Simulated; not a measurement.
# How long does CCSD(T) take for CH5ClGeOSi?

CH5ClGeOSi (SMILES O=[CH][GeH]([SiH3])[Cl]) has 10 atoms, and is taken here as neutral and with spin multiplicity 1. A run at the CCSD(T)/def2-SVP level (121 basis functions) took 41 s, on 2 threads of an AMD EPYC (Zen 3).

Neighbour distances include: Ge–Cl 2.20 Å, Ge–Si 2.40 Å, Ge–C 2.03 Å, C–O 1.21 Å. Single points, computed with an electronic-structure code. Hardware for each run: 2 threads of an AMD EPYC (Zen 3).

| Method | Basis | Energy (hartree) | Correlation energy (hartree) | Wall time | Notes |
| --- | --- | --- | --- | --- | --- |
| MP2 | def2-TZVPP (264 functions) | −2940.48476 | −0.95183 | 23 s | 21 frozen orbitals |
| CCSD(T) | def2-SVP (121 functions) | −2939.70700 | −0.83863 | 41 s | 21 frozen orbitals |

No ratio is drawn from the two times, since the runs differ in settings.

Another geometry was used too. Neighbour distances include: Ge–Cl 2.14 Å, Ge–Si 2.38 Å, Ge–C 2.02 Å, C–O 1.20 Å. Single point, computed with an electronic-structure code. Settings: def2-SVP (121 functions); no search from other starts. r²SCAN-D4 took 5.4 s on 2 threads of an AMD EPYC (Zen 3). Result: energy −2942.34007 hartree, HOMO–LUMO gap 3.34 eV.

The CCSD(T)/def2-SVP run was launched with `dft run input.yaml --threads 2 --pin off --max-ram 5220MiB --events-out events.jsonl --progress --plain --runs-dir runs`.

Each time is the wall time of a single run on a host shared with other jobs, which makes it rough. The times of the program are those of a development build of December 2026. Unless noted, its times include a search for a lower state from other starts. Results belong to these settings; their convergence is not shown here.
